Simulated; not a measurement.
What HF and r²SCAN cost for CH6AlN

CH6AlN has 9 atoms, and is taken here as neutral and with spin multiplicity 1. A run at the r²SCAN-D4/def2-SVP level (76 basis functions) needed 3.9 s, on 1 thread of an AMD EPYC (Zen 3).

Neighbour distances: Al–N 1.77 Å, C–N 1.25 Å, Al–H 1.55 Å, C–H 1.10 Å. No bond of normal length joins CH4AlN, H and H, which come within 0.82 Å. Single points, run with an electronic-structure code. Each run used 1 thread of an AMD EPYC (Zen 3).

Method     Basis                    Energy (hartree)  Wall time  Notes
r²SCAN-D4  def2-SVP (76 functions)  −338.58071        3.9 s      no search from other starts
HF         STO-3G (25 functions)    −333.53241        0.64 s

No cost ratio is given, since the runs differ in settings.

The r²SCAN-D4/def2-SVP run was launched with:
    dft run input.yaml --threads 1 --pin off --max-ram 2610MiB --events-out events.jsonl --progress --plain --runs-dir runs

Each time is the wall time of a single run on a host shared with other jobs, which makes it rough. The times of the program are those of a development build of December 2026. Unless noted, its times include a search for a lower state from other starts. The results hold for the settings shown, and need not be converged.
